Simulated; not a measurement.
# C9H17N2NbO: results and run times by method

C9H17N2NbO has 30 atoms, and is taken here as neutral and with spin multiplicity 3, which need not be its ground state. A run at the PBE0-D4/def2-SVP level (284 basis functions) took 58 s, on 4 threads of an Arm Neoverse V2. Every run below took under a minute.

Neighbour distances include: Nb–O 1.72 Å, Nb–N 2.01 Å, Nb–C 2.50 to 2.60 Å, C–N 1.44 to 1.45 Å. Single points, run with an electronic-structure code. Settings: def2-SVP (284 functions); unrestricted; no search from other starts; core potential. Hardware for each run: 4 threads of an Arm Neoverse V2.
- PBE-D4 (started from an earlier run): 19 s; energy −593.88679 hartree
- r²SCAN-D4 (started from an earlier run): 34 s; energy −594.23969 hartree
- PBE0-D4: 58 s; energy −593.88933 hartree

No ratio to PBE-D4 is drawn for r²SCAN-D4 or PBE0-D4, because of different settings or a start from an earlier run.

The PBE0-D4 run was launched with `dft run in.yaml --threads 4 --pin off --events-out ev --progress --plain --max-ram 6963MiB`.

Each time is the wall time of a single run on a shared host, where other jobs can slow it. The program was a development build of December 2026, and later builds may differ in speed. Results belong to these settings; their convergence is not shown here.
